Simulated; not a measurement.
C2H9FSi2: results and run times by method

C2H9FSi2 (SMILES CC[SiH](F)[SiH3]) has 14 atoms, and is taken here as neutral and with spin multiplicity 1. A run at the CCSD(T)/def2-TZVPP level (303 basis functions) needed 8.0 min, on 4 threads of an Intel Xeon Platinum 8175M (Skylake). Every run below took under ten minutes.

Neighbour distances include: Si–Si 2.35 Å, Si–F 1.61 Å, Si–C 1.87 Å, C–C 1.53 Å. Single points, computed with an electronic-structure code. Each one ran with 4 threads of an Intel Xeon Platinum 8175M (Skylake).

Method     Basis                       Energy (hartree)  Correlation energy (hartree)  HOMO–LUMO gap (eV)  Dipole (D)  Wall time  Notes
LDA        def2-TZVPP (303 functions)  −756.86015        –                             5.55                –           2.1 s
revPBE-D4  def2-TZVPP (303 functions)  −760.46011        –                             5.74                –           2.8 s
B97M-V     def2-TZVPP (303 functions)  −760.43445        –                             6.16                –           11 s
r²SCAN-D4  def2-TZVPP (303 functions)  −760.47051        –                             6.25                1.63        6.0 s      also forces
B3LYP-D4   def2-TZVPP (303 functions)  −760.68477        –                             –                   –           3.9 s
HSE06-D4   def2-TZVPP (303 functions)  −760.15737        –                             6.96                –           5.0 s
PBE0-D4    def2-TZVPP (303 functions)  −760.18095        –                             7.73                –           4.7 s
PBE-QIDH   def2-TZVPP (303 functions)  −759.98196        –                             –                   –           8.0 s      13 frozen orbitals
MP2        def2-QZVPP (581 functions)  −759.39153        −0.91909                      –                   –           34 s       13 frozen orbitals
RPA@PBE    def2-TZVPP (303 functions)  −759.85089        −1.47126                      –                   –           6.5 s      13 frozen orbitals
CCSD(T)    def2-TZVPP (303 functions)  −759.39297        −0.94731                      –                   –           8.0 min    13 frozen orbitals

On like hardware and at like settings, PBE-QIDH/def2-TZVPP took about 3.9 times as long as LDA/def2-TZVPP, RPA@PBE/def2-TZVPP about 3.2 times and CCSD(T)/def2-TZVPP about 230 times. No ratio to LDA/def2-TZVPP is drawn for r²SCAN-D4/def2-TZVPP or MP2/def2-QZVPP, since the runs differ in settings.

The CCSD(T)/def2-TZVPP run was launched with:
    dft run in.yaml --threads 4 --pin off --events-out ev --progress --plain --max-ram 10444MiB

Each time is the wall time of a single run on a host shared with other jobs, which makes it rough. The program was a development build of December 2026, and later builds may differ in speed. Unless noted, its times include a search for a lower state from other starts. Results belong to these settings; their convergence is not shown here.
